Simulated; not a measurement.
# Ga6N7H20: results and run times by method

Ga6N7H20 has 33 atoms, and is taken here as neutral and with spin multiplicity 2. A run at the PBE0-D4/def2-TZVP level (625 basis functions) needed 14 s, on one NVIDIA H100 GPU and 2 threads of an AMD EPYC 7R13 (Zen 3). Every run below took under a minute.

Neighbour distances: Ga–N 1.93 to 2.04 Å, Ga–H 1.55 to 1.58 Å, N–H 1.03 Å. Single points, run with an electronic-structure code. Settings: def2-TZVP (625 functions); unrestricted; no search from other starts; density fitting. Each one ran with one NVIDIA H100 GPU and 2 threads of an AMD EPYC 7R13 (Zen 3).
- PBE-D4 (started from an earlier run): 11 s; energy −11942.69575 hartree
- B97M-V (started from an earlier run): 16 s; energy −11942.64115 hartree
- PBE0-D4: 14 s; energy −11942.96332 hartree

No ratio to PBE-D4 is drawn for B97M-V or PBE0-D4, because of different settings or a start from an earlier run.

The PBE0-D4 run was launched with `dft run in.yaml --threads 2 --pin off --events-out ev --progress --plain --max-ram 32768MiB --backend cuda --devices 0, --max-vram 18GiB`.

Times are wall-clock times, each measured once on a shared host, where other jobs can slow it. Other jobs may have used the GPU too. The program was a development build of December 2026, and later builds may differ in speed. The results hold for the settings shown, and need not be converged.
